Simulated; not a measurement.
The cost of calculations on CH9ClSi4

CH9ClSi4 (SMILES Cl[SiH]1[SiH2]C[SiH2][SiH2]1) has 15 atoms, and is taken here as neutral and with spin multiplicity 1. A run at the CCSD(T)/def2-SVP level (149 basis functions) took 19 s, on 4 threads of an Arm Neoverse V1.

Neighbour distances include: Si–Cl 2.11 Å, Si–Si 2.35 to 2.38 Å, Si–C 1.90 to 1.91 Å, Si–H 1.50 to 1.51 Å. Single points, run with an electronic-structure code. Hardware for each run: 4 threads of an Arm Neoverse V1.

Method   Basis                       Energy (hartree)  Correlation energy (hartree)  Wall time  Notes
MP2      def2-TZVPP (367 functions)  −1659.31760       −0.84995                      13 s       26 frozen orbitals
CCSD(T)  def2-SVP (149 functions)    −1658.63517       −0.77804                      19 s       26 frozen orbitals

No cost ratio is given, since the runs differ in settings.

Another geometry was used too. Neighbour distances include: Si–Cl 2.05 Å, Si–Si 2.33 to 2.35 Å, Si–C 1.92 Å, Si–H 1.47 Å. Single point, computed with an electronic-structure code. Settings: def2-SVP (149 functions); no search from other starts. r²SCAN-D4 took 2.6 s on 4 threads of an Arm Neoverse V1. Result: energy −1661.05427 hartree.

The CCSD(T)/def2-SVP run was launched with:
    dft run input.yaml --threads 4 --pin off --max-ram 7830MiB --events-out events.jsonl --progress --plain --runs-dir runs

Times are wall-clock times, each measured once on a host shared with other jobs, which makes it rough. The program was a development build of December 2026, and later builds may differ in speed. Unless noted, its times include a search for a lower state from other starts. Results belong to these settings; their convergence is not shown here.
